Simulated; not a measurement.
The cost of calculations on C2H6AlBClN

C2H6AlBClN has 12 atoms, and is taken here as neutral and with spin multiplicity 1. A run at the CCSD(T)/def2-TZVPP level (292 basis functions) took 6.0 min, on 4 threads of an Arm Neoverse V1. Every run below took under ten minutes.

Neighbour distances include: Al–Cl 2.14 Å, Al–N 2.03 Å, Al–C 1.95 Å, Al–B 2.15 Å. Single points, run with an electronic-structure code. Each run used 4 threads of an Arm Neoverse V1.

Method     Basis                       Energy (hartree)  Correlation energy (hartree)  HOMO–LUMO gap (eV)  Dipole (D)  Wall time  Notes
PBE-D4     def2-TZVPP (292 functions)  −861.64038        –                             1.51                5.14        3.9 s      also forces
r²SCAN-D4  def2-TZVPP (292 functions)  −862.02489        –                             1.91                5.34        7.5 s      also forces
B3LYP-D4   def2-TZVPP (292 functions)  −862.23932        –                             3.23                5.43        8.5 s      also forces
PBE0-D4    def2-TZVPP (292 functions)  −861.72023        –                             3.62                –           4.9 s
ωB97X-V    def2-TZVPP (292 functions)  −862.02356        –                             8.19                –           12 s
B2PLYP     def2-TZVPP (292 functions)  −861.78674        –                             –                   –           10 s       14 frozen orbitals
MP2        def2-QZVPP (548 functions)  −860.89613        −0.96052                      –                   –           42 s       14 frozen orbitals
CCSD(T)    def2-TZVPP (292 functions)  −860.90211        −0.99337                      –                   –           6.0 min    14 frozen orbitals

At the same numerical settings on the same kind of machine, r²SCAN-D4/def2-TZVPP took about 1.9 times as long as PBE-D4/def2-TZVPP, and B3LYP-D4/def2-TZVPP about 2.2 times. No ratio to PBE-D4/def2-TZVPP is drawn for the other higher levels, since the runs differ in settings.

The CCSD(T)/def2-TZVPP run was launched with:
    dft run in.yaml --threads 4 --pin off --events-out ev --progress --plain --max-ram 10444MiB

Each time is the wall time of a single run on a host shared with other jobs, which makes it rough. The program was a development build of December 2026, and later builds may differ in speed. Unless noted, its times include a search for a lower state from other starts. The results hold for the settings shown, and need not be converged.
